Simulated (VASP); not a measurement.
Timings for Pt3B4P4S6: LDA and r²SCAN

The system is an interface cell of composition Pt3B4P4S6. A run at the r²SCAN+rVV10 level (17 atoms, 6×6×1 k mesh) finished in 92 min in VASP, with 1 MPI rank on an Intel Xeon.

Cell: 17 atoms, edges of 6.221, 6.221 and 20.460 Å, angles of 90°, 90° and 120°. Single point with forces and stress, computed with VASP 6.6.1. Settings: plane waves to 420 eV with PAW (B, P, Pt, S); a 6×6×1 k mesh; no spin polarisation. LDA took 24 min with 1 MPI rank on an AMD EPYC (Zen 5). Result: gap 0.58 eV.

Another structure of this composition: 17 atoms, edges of 6.254, 6.254 and 20.660 Å, angles of 90°, 90° and 120°. Single point with forces and stress, run with VASP 6.6.1. Settings: plane waves to 460 eV with PAW (B, P, Pt, S); a 6×6×1 k mesh; no spin polarisation. r²SCAN+rVV10 took 92 min with 1 MPI rank on an Intel Xeon. Result: gap 0.65 eV, largest force 0.011 eV/Å.

The time of r²SCAN+rVV10 includes a first step with PBE, which took 23 min.

Each step of the r²SCAN+rVV10 run was launched with:
    mpirun -np 1 vasp_std > vasp.out

Times are wall-clock times, each measured once on a host shared with other jobs, which makes it rough. Gaps lie between the cell's highest filled and lowest empty level on the k mesh. The results hold for the settings shown, and need not be converged.
